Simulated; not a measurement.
# SnH3SCl3 at 2 levels of theory: results, times and hardware

SnH3SCl3 has 8 atoms, and is taken here as neutral and with spin multiplicity 1. A geometry optimisation at the B3LYP-D4/def2-SVP level (113 basis functions) finished in 37 s, on 4 threads of an Arm Neoverse V2. Every run below took under a minute.

Neighbour distances at the start: Sn–Cl 2.34 to 2.40 Å, Sn–H 1.71 Å, S–H 1.35 to 1.38 Å. No bond of normal length joins SnHCl3 and H2S, which come within 2.57 Å. Geometry optimisation, computed with an electronic-structure code. Settings: def2-SVP (113 functions); core potential. B3LYP-D4 took 37 s on 4 threads of an Arm Neoverse V2. Result: energy −1994.59794 hartree, dipole 2.48 D.

Neighbour distances at the start: Sn–Cl 2.35 to 2.37 Å, Sn–H 1.74 Å, S–H 1.36 to 1.39 Å. No bond of normal length joins SnHCl3 and H2S, which come within 1.87 Å. Geometry optimisation, run with an electronic-structure code. Settings: def2-SVP (113 functions); core potential. PBE took 44 s on 2 threads of an Intel Xeon 6975P-C (Granite Rapids). Result: energy −1993.70518 hartree, dipole 2.19 D.

The B3LYP-D4 run was launched with `dft run input.yaml --threads 4 --pin off --max-ram 5120MiB --backend cpu --events-out ev --progress --plain --runs-dir out`.

Times are wall-clock times, each measured once on a shared host, where other jobs can slow it. The times of the program are those of a development build of December 2026. Unless noted, its times include a search for a lower state from other starts. The results hold for the settings shown, and need not be converged.
